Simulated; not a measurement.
How long does CCSDT(Q) take for GeSiPH?

GeSiPH has 4 atoms, and is taken here as neutral and with spin multiplicity 1. A run at the CCSDT(Q)/cc-pVDZ level (68 basis functions) took 98 s, on 1 thread of an Intel Xeon at 2.5 GHz. Every run below took under five minutes.

Neighbour distances: Ge–Si 2.29 Å, Si–P 2.08 Å, P–H 1.44 Å. Single points, run with an electronic-structure code. Hardware for each run: 1 thread of an Intel Xeon at 2.5 GHz.

Method         Basis                   Energy (hartree)  Correlation energy (hartree)  Wall time  Notes
PBE            cc-pVDZ (68 functions)  −2707.73178       –                             16 s       unrestricted
r²SCAN         cc-pVDZ (68 functions)  −2708.27994       –                             45 s       unrestricted
HF             cc-pVDZ (68 functions)  −2705.51541       –                             85 s       unrestricted
B3LYP          cc-pVDZ (68 functions)  −2708.42382       –                             34 s       unrestricted
PBE0           cc-pVDZ (68 functions)  −2707.82967       –                             31 s       unrestricted
ωB97M-V        cc-pVDZ (68 functions)  −2708.18244       –                             94 s       unrestricted
B2PLYP         cc-pVDZ (68 functions)  −2707.65991       –                             78 s       24 frozen orbitals; unrestricted
MP2            6-31G (57 functions)    −2705.46169       −0.37785                      14 s       no frozen orbitals; also forces
RPA@PBE        cc-pVDZ (68 functions)  −2705.95512       −0.49294                      25 s       24 frozen orbitals; unrestricted
MRCISD+Q(8,8)  cc-pVDZ (68 functions)  −2705.82650       –                             42 s       frozen core
CCSD(T)        STO-3G (37 functions)   −2674.83060       −0.19484                      0.70 s     19 frozen orbitals; no search from other starts
CCSDT(Q)       cc-pVDZ (68 functions)  −2705.83182       −0.34094                      98 s       24 frozen orbitals

At the same numerical settings on the same kind of machine, CCSDT(Q)/cc-pVDZ took about 2.3 times as long as MRCISD+Q(8,8)/cc-pVDZ. No ratio to MRCISD+Q(8,8)/cc-pVDZ is drawn for CCSD(T)/STO-3G, since the runs differ in settings. ⟨S²⟩ of the unrestricted determinant reaches 1.32, against 0.00 for a pure spin state. A busy host probably lengthened the run of HF/cc-pVDZ.

The CCSDT(Q)/cc-pVDZ run was launched with:
    dft run in.yaml --threads 1 --pin off --events-out ev --progress --plain --max-ram 2393MiB

Each time is the wall time of a single run on a host shared with other jobs, which makes it rough. The times of the program are those of a development build of December 2026. Unless noted, its times include a search for a lower state from other starts. Results belong to these settings; their convergence is not shown here.
